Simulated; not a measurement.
What PBE and CCSDT(Q) cost for ZrOCl

ZrOCl has 3 atoms, and is taken here as neutral and with spin multiplicity 4, which need not be its ground state. A run at the CCSDT(Q)/def2-SVP level (63 basis functions) took 73 s, on one NVIDIA H100 GPU and 2 threads of an AMD EPYC 7R13 (Zen 3).

Neighbour distances: Zr–Cl 2.35 Å, Zr–O 1.72 Å. Single points, run with an electronic-structure code. Settings: def2-SVP (63 functions); unrestricted; core potential.

Method    Energy (hartree)  Correlation energy (hartree)  Dipole (D)  Wall time  Hardware                                            Notes
PBE       −581.95549        –                             –           22 s       1 thread, AMD EPYC 7R13 (Zen 3)
r²SCAN    −582.16367        –                             1.60        50 s       1 thread, AMD EPYC 7R13 (Zen 3)                     also forces
HF        −580.66723        –                             –           6.5 s      1 thread, AMD EPYC 7R13 (Zen 3)
B3LYP     −582.22689        –                             –           6.5 s      1 thread, AMD EPYC 7R13 (Zen 3)
r²SCANh   −582.13986        –                             –           34 s       1 thread, AMD EPYC 7R13 (Zen 3)
ωB97M-V   −582.06370        –                             2.25        48 s       1 thread, AMD EPYC 7R13 (Zen 3)                     also forces
B2PLYP    −581.81800        –                             –           25 s       1 thread, AMD EPYC 7R13 (Zen 3)                     10 frozen orbitals
RPA@PBE   −581.21179        −0.63910                      –           24 s       1 thread, AMD EPYC 7R13 (Zen 3)                     10 frozen orbitals
CCSDT(Q)  −581.03828        −0.37104                      –           73 s       1 × NVIDIA H100 + 2 threads, AMD EPYC 7R13 (Zen 3)  10 frozen orbitals

No ratio to PBE is drawn for the higher levels, because of different hardware or settings or searches for a lower state. The T1 diagnostic reaches 0.056, so coupled cluster is less dependable here than usual.

The CCSDT(Q) run was launched with:
    dft run in.yaml --threads 2 --pin off --events-out ev --progress --plain --max-ram 24576MiB --backend cuda --devices 0, --max-vram 18GiB

Each time is the wall time of a single run on a host shared with other jobs, which makes it rough. Other jobs may have used the GPU too. The times of the program are those of a development build of December 2026. Unless noted, its times include a search for a lower state from other starts. Results belong to these settings; their convergence is not shown here.
